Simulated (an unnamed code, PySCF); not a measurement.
# C4H5NS at 16 levels of theory: results, times and hardware

C4H5NS (SMILES Cc1cncs1) has 11 atoms, and is taken here as neutral and with spin multiplicity 1. A run at the CCSD(T)/def2-TZVPP level (267 basis functions) finished in 4.6 min in the unnamed code, on 4 threads of an Arm Neoverse V1.

Neighbour distances: C–S 1.72 Å, C–N 1.29 to 1.36 Å, C–C 1.36 to 1.49 Å, C–H 1.08 to 1.09 Å. Single points, computed with the unnamed code.

| Method | Basis | Energy (hartree) | Correlation energy (hartree) | HOMO–LUMO gap (eV) | Dipole (D) | Wall time | Hardware | Notes |
| --- | --- | --- | --- | --- | --- | --- | --- | --- |
| LDA | def2-TZVPP (267 functions) | −605.22827 | – | 4.40 | – | 1.8 s | 4 threads, Arm Neoverse V1 |  |
| revPBE-D4 | def2-TZVPP (267 functions) | −608.37279 | – | 4.43 | – | 2.6 s | 4 threads, Arm Neoverse V1 |  |
| B97M-V | def2-TZVPP (267 functions) | −608.36323 | – | 4.77 | – | 13 s | 4 threads, Arm Neoverse V1 |  |
| r²SCAN-D4 | def2-TZVPP (267 functions) | −608.32066 | – | 4.74 | 2.04 | 7.0 s | 4 threads, Arm Neoverse V1 | also forces |
| CAM-B3LYP-D4 | def2-TZVPP (267 functions) | −608.36728 | – | 8.69 | – | 4.8 s | 4 threads, Arm Neoverse V1 |  |
| HSE06-D4 | def2-TZVPP (267 functions) | −608.06697 | – | 5.57 | – | 4.5 s | 4 threads, Arm Neoverse V1 |  |
| PBE0-D4 | def2-TZVPP (267 functions) | −608.08634 | – | 6.34 | – | 4.1 s | 4 threads, Arm Neoverse V1 |  |
| B2PLYP | def2-TZVPP (267 functions) | −608.15721 | – | – | – | 8.5 s | 4 threads, Arm Neoverse V1 | 10 frozen orbitals |
| MP2 | def2-QZVPP (505 functions) | −607.54899 | −1.09164 | – | – | 38 s | 4 threads, Arm Neoverse V1 | 10 frozen orbitals |
| RPA@PBE | def2-TZVPP (267 functions) | −607.99730 | −1.62221 | – | – | 7.5 s | 4 threads, Arm Neoverse V1 | 10 frozen orbitals |
| CCSD(T) | cc-pV(T+d)Z (259 functions) | −607.54285 | −1.10535 | – | – | 8.5 s | 1 × NVIDIA H100 + 2 threads, AMD EPYC 7R13 (Zen 3) | 10 frozen orbitals |
| CCSD(T) | def2-TZVPP (267 functions) | −607.54061 | −1.10349 | – | – | 4.6 min | 4 threads, Arm Neoverse V1 | 10 frozen orbitals |

At the same numerical settings on the same kind of machine, B2PLYP/def2-TZVPP took about 4.9 times as long as LDA/def2-TZVPP, RPA@PBE/def2-TZVPP about 4.3 times and CCSD(T)/def2-TZVPP about 160 times. No ratio to LDA/def2-TZVPP is drawn for r²SCAN-D4/def2-TZVPP, MP2/def2-QZVPP or CCSD(T)/cc-pV(T+d)Z, since the runs differ in hardware or settings.

Another geometry was used too. Neighbour distances: C–S 1.74 Å, C–N 1.28 to 1.35 Å, C–C 1.36 to 1.48 Å, C–H 1.07 to 1.09 Å. Single points, computed with PySCF 2.14.0. Settings: cc-pVDZ (113 functions). Each run used 1 thread of an Arm Neoverse V1.

| Method | Energy (hartree) | Correlation energy (hartree) | HOMO–LUMO gap (eV) | Dipole (D) | Notes |
| --- | --- | --- | --- | --- | --- |
| PBE | −607.94782 | – | 4.45 | 1.77 |  |
| r²SCAN | −608.23924 | – | 4.77 | 1.81 |  |
| PBE0 | −607.99987 | – | 6.40 | 1.81 |  |
| B2PLYP | −608.01700 | – | – | – | 10 frozen orbitals |
| CCSD(T) | −607.26702 | −0.90496 | – | – | 10 frozen orbitals |

Neighbour distances at the start: C–S 1.74 to 1.75 Å, C–N 1.31 to 1.37 Å, C–C 1.39 to 1.50 Å, C–H 1.10 to 1.11 Å. Geometry optimisations, run with the unnamed code.

| Method | Basis | Energy (hartree) | Dipole (D) | Wall time | Hardware |
| --- | --- | --- | --- | --- | --- |
| PBE-D4 | def2-SVP (113 functions) | −607.67203 | 1.98 | 7.0 s | 4 threads, AMD EPYC 7R43 (Zen 3) |
| r²SCAN-D4 | def2-TZVPP (267 functions) | −608.32082 | 2.05 | 3.1 min | 4 threads, Intel Xeon at 2.5 GHz (Skylake/Cascade Lake) |
| B3LYP-D4 | def2-TZVPP (267 functions) | −608.49999 | 2.06 | 3.0 min | 4 threads, Intel Xeon at 2.5 GHz (Skylake/Cascade Lake) |

No ratio to PBE-D4/def2-SVP is drawn for r²SCAN-D4/def2-TZVPP or B3LYP-D4/def2-TZVPP, since the runs differ in hardware and settings.

The CCSD(T)/def2-TZVPP run was launched with `dft run in.yaml --threads 4 --pin off --events-out ev --progress --plain --max-ram 10444MiB`.

Times are wall-clock times, each measured once on a shared host, where other jobs can slow it. Other jobs may have used the GPU too. The unnamed code was a development build of December 2026, and later builds may differ in speed. Unless noted, its times include a search for a lower state from other starts. The results hold for the settings shown, and need not be converged.
